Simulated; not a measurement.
# How long does CCSD(T) take for C2H9FSi2?

C2H9FSi2 (SMILES CC(F)[SiH2][SiH3]) has 14 atoms, and is taken here as neutral and with spin multiplicity 1. A run at the CCSD(T)/def2-TZVPP level (303 basis functions) took 12 min, on 4 threads of an Arm Neoverse V2.

Neighbour distances include: Si–Si 2.34 Å, Si–C 1.91 Å, C–F 1.40 Å, C–C 1.51 Å. Single points, run with an electronic-structure code. Hardware for each run: 4 threads of an Arm Neoverse V2.

| Method | Basis | Energy (hartree) | Correlation energy (hartree) | HOMO–LUMO gap (eV) | Dipole (D) | Wall time | Notes |
| --- | --- | --- | --- | --- | --- | --- | --- |
| PBE-D4 | def2-TZVPP (303 functions) | −760.02620 | – | 6.01 | 1.54 | 2.8 s | also forces |
| r²SCAN-D4 | def2-TZVPP (303 functions) | −760.38868 | – | 6.56 | 1.60 | 5.5 s | also forces |
| B3LYP-D4 | def2-TZVPP (303 functions) | −760.60362 | – | 7.75 | 1.64 | 6.0 s | also forces |
| PBE0-D4 | def2-TZVPP (303 functions) | −760.10066 | – | 8.12 | – | 3.5 s |  |
| ωB97X-V | def2-TZVPP (303 functions) | −760.38904 | – | 12.44 | – | 9.0 s |  |
| B2PLYP | def2-TZVPP (303 functions) | −760.15469 | – | – | – | 6.5 s | 13 frozen orbitals |
| MP2 | def2-QZVPP (581 functions) | −759.30290 | −0.91600 | – | – | 27 s | 13 frozen orbitals |
| CCSD(T) | def2-TZVPP (303 functions) | −759.30994 | −0.94895 | – | – | 12 min | 13 frozen orbitals |

At the same numerical settings on the same kind of machine, r²SCAN-D4/def2-TZVPP took about 2.0 times as long as PBE-D4/def2-TZVPP, and B3LYP-D4/def2-TZVPP about 2.1 times. No ratio to PBE-D4/def2-TZVPP is drawn for the other higher levels, since the runs differ in settings.

The CCSD(T)/def2-TZVPP run was launched with `dft run in.yaml --threads 4 --pin off --events-out ev --progress --plain --max-ram 10444MiB`.

Times are wall-clock times, each measured once on a host shared with other jobs, which makes it rough. The times of the program are those of a development build of December 2026. Unless noted, its times include a search for a lower state from other starts. The results hold for the settings shown, and need not be converged.
